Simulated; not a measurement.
# C2H4FIn: results and run times by method

C2H4FIn (SMILES C=[CH][InH][F]) has 8 atoms, and is taken here as neutral and with spin multiplicity 1. A run at the CCSD(T)/def2-SVP level (88 basis functions) finished in 12 s, on 1 thread of an Arm Neoverse V1. Every run below took under a minute.

Neighbour distances include: In–F 1.98 Å, In–C 2.14 Å, C–C 1.34 Å, In–H 1.72 Å. Single points, run with an electronic-structure code. Settings: core potential. Each one ran with 1 thread of an Arm Neoverse V1.

| Method | Basis | Energy (hartree) | Correlation energy (hartree) | HOMO–LUMO gap (eV) | Dipole (D) | Wall time | Notes |
| --- | --- | --- | --- | --- | --- | --- | --- |
| PBE0 | def2-TZVPD (206 functions) | −368.46140 | – | 6.37 | 3.65 | 13 s | also forces |
| MP2 | def2-TZVPP (199 functions) | −367.63910 | −0.86362 | – | – | 7.2 s | 7 frozen orbitals |
| CCSD(T) | def2-SVP (88 functions) | −367.14337 | −0.59313 | – | – | 12 s | 7 frozen orbitals |

No ratio to PBE0/def2-TZVPD is drawn for MP2/def2-TZVPP or CCSD(T)/def2-SVP, since the runs differ in settings.

Another geometry was used too. Neighbour distances include: In–F 1.97 Å, In–C 2.21 Å, C–C 1.32 Å, In–H 1.73 Å. Single point, computed with an electronic-structure code. Settings: def2-SVP (88 functions); no search from other starts; core potential. r²SCAN-D4 took 2.4 s on 1 thread of an Arm Neoverse V1. Result: energy −368.40501 hartree.

The CCSD(T)/def2-SVP run was launched with `dft run input.yaml --threads 1 --pin off --max-ram 2610MiB --events-out events.jsonl --progress --plain --runs-dir runs`.

Times are wall-clock times, each measured once on a host shared with other jobs, which makes it rough. The program was a development build of December 2026, and later builds may differ in speed. Unless noted, its times include a search for a lower state from other starts. Results belong to these settings; their convergence is not shown here.
